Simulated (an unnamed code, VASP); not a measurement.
MgTiCl6: PBEsol and r²SCAN

The system is a crystal of composition MgTiCl6. A relaxation of cell and atoms at the r²SCAN+rVV10 level (8 atoms, 4×4×4 k mesh) took 55 min in VASP, with 1 MPI rank on an Intel Xeon.

Starting cell: 8 atoms, space group Fm-3m, edges of 6.802 Å, angles of 60°, 27.82 Å³ per atom. Relaxation of cell and atoms, run with VASP 6.6.1. Settings: plane waves to 660 eV with PAW (Cl, Mg, Ti_sv); a 4×4×4 k mesh; no spin polarisation. r²SCAN+rVV10 took 55 min with 1 MPI rank on an Intel Xeon. Result: relaxed volume 27.87 Å³/atom, gap 1.92 eV.

The time of r²SCAN+rVV10 includes a first relaxation with PBE, which took 6.0 min.

Starting cell: 8 atoms, space group Fm-3m, edges of 6.668 Å, angles of 60°, 26.21 Å³ per atom. Relaxation of cell and atoms, run with the unnamed code. Settings: plane waves to 420 eV with PAW; a 4×4×4 k mesh; no spin polarisation. PBEsol result: relaxed volume 27.82 Å³/atom, gap 1.66 eV.

Each step of the r²SCAN+rVV10 run was launched with:
    mpirun -np 1 vasp_std > vasp.out

Times are wall-clock times, each measured once on a shared host, where other jobs can slow it. The unnamed code was a development build of December 2026. Gaps are read on the k mesh, which can miss the band edges. The results hold for the settings shown, and need not be converged.
